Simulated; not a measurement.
# How long does r²SCAN take for C2H7B2?

C2H7B2 has 11 atoms, and is taken here with a charge of +1 and with spin multiplicity 1. A run at the r²SCAN-D4/def2-SVP level (91 basis functions) finished in 1.4 s, on 2 threads of an Arm Neoverse V1. Every run below took under ten seconds.

Neighbour distances include: C–C 1.48 Å, B–C 1.49 to 1.55 Å, B–B 1.73 Å, C–H 1.09 to 1.17 Å. Single points, computed with an electronic-structure code. Each run used 2 threads of an Arm Neoverse V1.

| Method | Basis | Energy (hartree) | Wall time | Notes |
| --- | --- | --- | --- | --- |
| r²SCAN-D4 | def2-SVP (91 functions) | −129.58622 | 1.4 s | no search from other starts |
| HF | STO-3G (27 functions) | −127.28682 | 0.10 s |  |

No ratio is drawn from the two times, since the runs differ in settings.

The r²SCAN-D4/def2-SVP run was launched with `dft run input.yaml --threads 2 --pin off --max-ram 4350MiB --events-out events.jsonl --progress --plain --runs-dir runs`.

Times are wall-clock times, each measured once on a shared host, where other jobs can slow it. The times of the program are those of a development build of December 2026. Unless noted, its times include a search for a lower state from other starts. Results belong to these settings; their convergence is not shown here.
